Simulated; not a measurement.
# The cost of calculations on AlH4

AlH4 has 5 atoms, and is taken here as neutral and with spin multiplicity 4, which need not be its ground state. A run at the B2PLYP/def2-QZVPP level (190 basis functions) took 6.5 s, on one NVIDIA H100 GPU and 2 threads of an AMD EPYC 7R13 (Zen 3).

Neighbour distances: Al–H 1.66 Å. Single points, computed with an electronic-structure code. Settings: unrestricted.

| Method | Basis | Energy (hartree) | Correlation energy (hartree) | Wall time | Hardware | Notes |
| --- | --- | --- | --- | --- | --- | --- |
| BLYP | def2-QZVPP (190 functions) | −244.52899 | – | 6.0 s | 1 × NVIDIA H100 + 2 threads, AMD EPYC 7R13 (Zen 3) |  |
| PBE | def2-QZVPP (190 functions) | −244.38933 | – | 10 s | 1 × NVIDIA H100 + 2 threads, AMD EPYC 7R13 (Zen 3) |  |
| B97M-V | def2-QZVPP (190 functions) | −244.47283 | – | 9.0 s | 1 × NVIDIA H100 + 2 threads, AMD EPYC 7R13 (Zen 3) |  |
| r²SCAN | def2-QZVPP (190 functions) | −244.50598 | – | 7.0 s | 1 × NVIDIA H100 + 2 threads, AMD EPYC 7R13 (Zen 3) |  |
| HF | def2-QZVPP (190 functions) | −243.94196 | – | 15 s | 1 thread, AMD EPYC 7R13 (Zen 3) |  |
| B3LYP | def2-QZVPP (190 functions) | −244.55841 | – | 9.0 s | 1 × NVIDIA H100 + 2 threads, AMD EPYC 7R13 (Zen 3) |  |
| PBE0 | def2-QZVPP (190 functions) | −244.40760 | – | 4.0 s | 1 × NVIDIA H100 + 2 threads, AMD EPYC 7R13 (Zen 3) |  |
| ωB97M-V | def2-QZVPP (190 functions) | −244.47574 | – | 7.5 s | 1 × NVIDIA H100 + 2 threads, AMD EPYC 7R13 (Zen 3) |  |
| B2PLYP | def2-QZVPP (190 functions) | −244.39351 | – | 6.5 s | 1 × NVIDIA H100 + 2 threads, AMD EPYC 7R13 (Zen 3) | 5 frozen orbitals |
| RPA@PBE | aug-cc-pVDZ (63 functions) | −244.13886 | −0.24019 | 6.0 s | 1 thread, AMD EPYC 7R13 (Zen 3) | 5 frozen orbitals |

No ratio to PBE/def2-QZVPP is drawn for the higher levels, because of different hardware or settings or searches for a lower state.

The B2PLYP/def2-QZVPP run was launched with `dft run in.yaml --threads 2 --pin off --events-out ev --progress --plain --max-ram 24576MiB --backend cuda --devices 0, --max-vram 18GiB`.

Each time is the wall time of a single run on a host shared with other jobs, which makes it rough. Other jobs may have used the GPU too. The program was a development build of December 2026, and later builds may differ in speed. Unless noted, its times include a search for a lower state from other starts. Results belong to these settings; their convergence is not shown here.
